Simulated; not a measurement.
How long does CCSD(T) take for BSiO?

BSiO has 3 atoms, and is taken here as neutral and with spin multiplicity 4, which need not be its ground state. A run at the CCSD(T)/cc-pVDZ level (46 basis functions) needed 1.0 s, on 1 thread of an Arm Neoverse V2. Every run below took under a minute.

Neighbour distances: Si–O 1.68 Å, B–O 1.29 Å. Single points, run with an electronic-structure code.

Method          Basis                   Energy (hartree)  Correlation energy (hartree)  Wall time  Hardware                                            Notes
PBE             cc-pVTZ (94 functions)  −389.20701        –                             12 s       1 × NVIDIA H100 + 2 threads, AMD EPYC 7R13 (Zen 3)  unrestricted
r²SCAN          cc-pVTZ (94 functions)  −389.39462        –                             17 s       1 × NVIDIA H100 + 2 threads, AMD EPYC 7R13 (Zen 3)  unrestricted
HF              cc-pVTZ (94 functions)  −388.40949        –                             6.5 s      1 thread, AMD EPYC 7R13 (Zen 3)                     unrestricted
B3LYP           cc-pVTZ (94 functions)  −389.48334        –                             9.5 s      1 × NVIDIA H100 + 2 threads, AMD EPYC 7R13 (Zen 3)  unrestricted
PBE0            cc-pVTZ (94 functions)  −389.22361        –                             11 s       1 × NVIDIA H100 + 2 threads, AMD EPYC 7R13 (Zen 3)  unrestricted
ωB97M-V         cc-pVTZ (94 functions)  −389.40071        –                             16 s       1 × NVIDIA H100 + 2 threads, AMD EPYC 7R13 (Zen 3)  unrestricted
B2PLYP          cc-pVTZ (94 functions)  −389.26558        –                             21 s       1 × NVIDIA H100 + 2 threads, AMD EPYC 7R13 (Zen 3)  7 frozen orbitals; unrestricted
MP2             cc-pVDZ (46 functions)  −388.64223        −0.28293                      2.4 s      1 thread, Arm Neoverse V2                           7 frozen orbitals; unrestricted
RPA@PBE         cc-pVTZ (94 functions)  −389.00328        −0.63769                      11 s       1 × NVIDIA H100 + 2 threads, AMD EPYC 7R13 (Zen 3)  7 frozen orbitals; unrestricted
SC-NEVPT2(5,6)  cc-pVDZ (46 functions)  −388.62657        –                             0.63 s     1 thread, Arm Neoverse V2                           frozen core; restricted open-shell; no search from other starts
CCSD(T)         cc-pVDZ (46 functions)  −388.68564        −0.32634                      1.0 s      1 thread, Arm Neoverse V2                           7 frozen orbitals; unrestricted; no search from other starts

No ratio to PBE/cc-pVTZ is drawn for the higher levels, because of different hardware or settings or searches for a lower state. The T1 diagnostic reaches 0.082, so coupled cluster is less dependable here than usual. A busy host probably lengthened several of these runs.

The CCSD(T)/cc-pVDZ run was launched with:
    dft run in.yaml --threads 1 --pin off --events-out ev --progress --plain --max-ram 2393MiB

Times are wall-clock times, each measured once on a shared host, where other jobs can slow it. Other jobs may have used the GPU too. The times of the program are those of a development build of December 2026. Unless noted, its times include a search for a lower state from other starts. The results hold for the settings shown, and need not be converged.
